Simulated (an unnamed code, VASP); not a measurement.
LiPb2N3 at 2 levels of theory: results, times and hardware

The system is a crystal of composition LiPb2N3. A relaxation of cell and atoms at the r²SCAN+rVV10 level (6 atoms, 12×12×4 k mesh) took 59 s in the unnamed code, on 2 threads of an Arm Neoverse V1.

Starting cell: 6 atoms, space group P-3m1, edges of 3.382, 3.382 and 8.045 Å, angles of 90°, 90° and 120°, 13.28 Å³ per atom. Relaxation of cell and atoms, run with the unnamed code. Settings: plane waves to 500 eV with PAW; a 12×12×4 k mesh; no spin polarisation. r²SCAN+rVV10 took 59 s on 2 threads of an Arm Neoverse V1. Result: relaxed volume 13.22 Å³/atom, no gap.

The cell is the same as at the start above. Single point with forces and stress, run with VASP 6.6.1. Settings: plane waves to 520 eV with PAW (Li_sv, N, Pb_d); a 6×6×2 k mesh; no spin polarisation. PBEsol result: no gap, largest force 0.012 eV/Å.

The r²SCAN+rVV10 run was launched with:
    dft run input.yaml --threads 2 --pin off --max-ram 2211MiB --backend cpu --events-out ev --progress --plain --runs-dir out

Times are wall-clock times, each measured once on a host shared with other jobs, which makes it rough. The times of the unnamed code are those of a development build of December 2026. The results hold for the settings shown, and need not be converged.
